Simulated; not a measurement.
The cost of calculations on RbLiMoO4

The system is a crystal of composition RbLiMoO4. A run at the r²SCAN level (14 atoms, 5×5×3 k mesh) finished in 2.3 min, on 1 thread of an Arm Neoverse V1. Every run below took under five minutes.

Cell: 14 atoms, space group Cc, edges of 5.755, 5.755 and 10.233 Å, angles of 107.8°, 107.8° and 60.5°, 19.71 Å³ per atom. Single points with forces, stress, populations and field gradients, run with an electronic-structure code. Settings: a 5×5×3 k mesh; no spin polarisation. Hardware for each run: 1 thread of an Arm Neoverse V1.

Method  Basis        Gap (eV)  Pressure (GPa)  Largest force (eV/Å)  Wall time  Notes
PBE     PAW, 420 eV  4.33      −2.3            0.785                 56 s
PBEsol  PAW, 420 eV  4.32      −4.4            1.116                 60 s
r²SCAN  PAW, 500 eV  4.72      −4.7            1.195                 2.3 min    also fields on a grid

No ratio to PBE is drawn for r²SCAN, since the runs differ in settings. The forces show that the atoms are well away from equilibrium.

The r²SCAN run was launched with:
    dft run input.yaml --threads 1 --pin off --max-ram 2560MiB --backend cpu --events-out ev --progress --plain --runs-dir out

Times are wall-clock times, each measured once on a shared host, where other jobs can slow it. The times of the program are those of a development build of December 2026. Gaps are read on the k mesh, which can miss the band edges. Results belong to these settings; their convergence is not shown here.
